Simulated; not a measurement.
# CH3ClFOSTa at 8 levels of theory: results, times and hardware

CH3ClFOSTa has 9 atoms, and is taken here with a charge of +1 and with spin multiplicity 2. A run at the CCSD(T)/def2-TZVPP level (275 basis functions) finished in 50 s, on one NVIDIA H100 GPU and 2 threads of an AMD EPYC 7R13 (Zen 3). Every run below took under a minute.

Neighbour distances include: Ta–Cl 2.29 Å, Ta–S 2.16 Å, Ta–F 1.87 Å, Ta–O 1.85 Å. Single points, computed with an electronic-structure code. Settings: unrestricted; core potential. Each one ran with one NVIDIA H100 GPU and 2 threads of an AMD EPYC 7R13 (Zen 3).

| Method | Basis | Energy (hartree) | Correlation energy (hartree) | Wall time | Notes |
| --- | --- | --- | --- | --- | --- |
| PBE-D4 | def2-TZVPP (275 functions) | −1129.89053 | – | 35 s |  |
| r²SCAN-D4 | def2-TZVPP (275 functions) | −1130.30610 | – | 21 s |  |
| B3LYP-D4 | def2-TZVPP (275 functions) | −1130.48872 | – | 26 s |  |
| PBE0-D4 | def2-TZVPP (275 functions) | −1129.90082 | – | 31 s |  |
| ωB97M-V | def2-TZVPP (275 functions) | −1130.21814 | – | 21 s |  |
| B2PLYP | def2-TZVPP (275 functions) | −1129.92222 | – | 34 s | 13 frozen orbitals |
| MP2 | def2-QZVPP (482 functions) | −1128.94412 | −1.51442 | 36 s | 13 frozen orbitals |
| CCSD(T) | def2-TZVPP (275 functions) | −1128.86122 | −1.46725 | 50 s | 13 frozen orbitals |

No ratio to PBE-D4/def2-TZVPP is drawn for the higher levels, because of different settings or searches for a lower state.

The CCSD(T)/def2-TZVPP run was launched with `dft run in.yaml --threads 2 --pin off --events-out ev --progress --plain --max-ram 32768MiB --backend cuda --devices 0, --max-vram 18GiB`.

Each time is the wall time of a single run on a host shared with other jobs, which makes it rough. Other jobs may have used the GPU too. The program was a development build of December 2026, and later builds may differ in speed. Unless noted, its times include a search for a lower state from other starts. The results hold for the settings shown, and need not be converged.
